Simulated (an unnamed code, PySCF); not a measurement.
# The cost of calculations on C6H7FOSi

C6H7FOSi (SMILES Fc1cccc(O[SiH3])c1) has 16 atoms, and is taken here as neutral and with spin multiplicity 1. A run at the CCSD(T)/def2-SVP level (165 basis functions) took 81 s in the unnamed code, on 4 threads of an Arm Neoverse V1.

Neighbour distances include: Si–O 1.63 Å, C–F 1.35 Å, C–O 1.34 Å, C–C 1.38 to 1.39 Å. NMR calculations, computed with PySCF 2.14.0 (with in-house routines). Settings: pcSseg-1 (195 functions); density fitting. Hardware for each run: 1 thread of an Arm Neoverse V2.
- BP86: mean C shielding 48.6 ppm, mean H shielding 25.53 ppm, HOMO–LUMO gap 4.56 eV
- PBE0 (also field gradients): mean C shielding 51.1 ppm, mean H shielding 25.50 ppm, HOMO–LUMO gap 6.50 eV

Another geometry was used too. Neighbour distances include: Si–O 1.68 Å, C–F 1.34 Å, C–O 1.36 Å, C–C 1.39 to 1.40 Å. Single points, run with the unnamed code. Each one ran with 4 threads of an Arm Neoverse V1.
- MP2 (def2-TZVPP, 388 functions; 13 frozen orbitals): 19 s; energy −696.25706 hartree, correlation energy −1.53900 hartree
- CCSD(T) (def2-SVP, 165 functions; 13 frozen orbitals): 81 s; energy −695.47915 hartree, correlation energy −1.33634 hartree

No cost ratio is given, since the runs differ in settings.

Neighbour distances include: Si–O 1.63 Å, C–F 1.35 Å, C–O 1.34 Å, C–C 1.38 to 1.39 Å. Single point, computed with the unnamed code. Settings: def2-SVP (165 functions); no search from other starts. r²SCAN-D4 took 3.0 s on 4 threads of an Arm Neoverse V1. Result: energy −696.79374 hartree.

The CCSD(T)/def2-SVP run was launched with `dft run input.yaml --threads 4 --pin off --max-ram 7830MiB --events-out events.jsonl --progress --plain --runs-dir runs`.

Each time is the wall time of a single run on a host shared with other jobs, which makes it rough. The times of the unnamed code are those of a development build of December 2026. Unless noted, its times include a search for a lower state from other starts. Results belong to these settings; their convergence is not shown here.
